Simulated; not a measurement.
# What PBE and r²SCAN cost for CuAl2

The system is a crystal of composition CuAl2. A run at the r²SCAN level (3 atoms, 18×18×8 k mesh) finished in 98 s, on 1 thread of an Arm Neoverse V1. Every run below took under five minutes.

Cell: 3 atoms, space group P-3m1, edges of 2.866, 2.866 and 6.227 Å, angles of 90°, 90° and 120°, 14.77 Å³ per atom. Single points with forces and stress, computed with an electronic-structure code. Settings: no spin polarisation. Hardware for each run: 1 thread of an Arm Neoverse V1.

| Method | Basis | k mesh | Gap (eV) | Pressure (GPa) | Largest force (eV/Å) | Wall time | Notes |
| --- | --- | --- | --- | --- | --- | --- | --- |
| PBE | PAW, 420 eV | 6×6×4 | none | −0.2 | 0.056 | 1.4 s |  |
| r²SCAN | PAW, 500 eV | 18×18×8 | none | −3.3 | 0.054 | 98 s | also bands on a path, DOS, Bader charges, populations and fields on a grid |

No ratio is drawn from the two times, since the runs differ in settings.

The r²SCAN run was launched with `dft run input.yaml --threads 1 --pin off --max-ram 3072MiB --backend cpu --events-out ev --progress --plain --runs-dir out`.

Times are wall-clock times, each measured once on a shared host, where other jobs can slow it. The times of the program are those of a development build of December 2026. The results hold for the settings shown, and need not be converged.
